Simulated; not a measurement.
# SiN3H3 at 2 levels of theory: results, times and hardware

SiN3H3 (SMILES N=[Si]=NN) has 7 atoms, and is taken here as neutral and with spin multiplicity 1. A run at the r²SCAN-D4/def2-SVP level (75 basis functions) needed 0.86 s, on 2 threads of an Arm Neoverse V2.

Neighbour distances: Si–N 1.61 Å, N–N 1.40 Å, N–H 1.01 to 1.02 Å. Single points, computed with an electronic-structure code. Hardware for each run: 2 threads of an Arm Neoverse V2.

| Method | Basis | Energy (hartree) | Wall time | Notes |
| --- | --- | --- | --- | --- |
| r²SCAN-D4 | def2-SVP (75 functions) | −455.09441 | 0.86 s | no search from other starts |
| HF | STO-3G (27 functions) | −448.32916 | 0.08 s |  |

No cost ratio is given, since the runs differ in settings.

The r²SCAN-D4/def2-SVP run was launched with `dft run input.yaml --threads 2 --pin off --max-ram 4350MiB --events-out events.jsonl --progress --plain --runs-dir runs`.

Each time is the wall time of a single run on a host shared with other jobs, which makes it rough. The program was a development build of December 2026, and later builds may differ in speed. Unless noted, its times include a search for a lower state from other starts. Results belong to these settings; their convergence is not shown here.
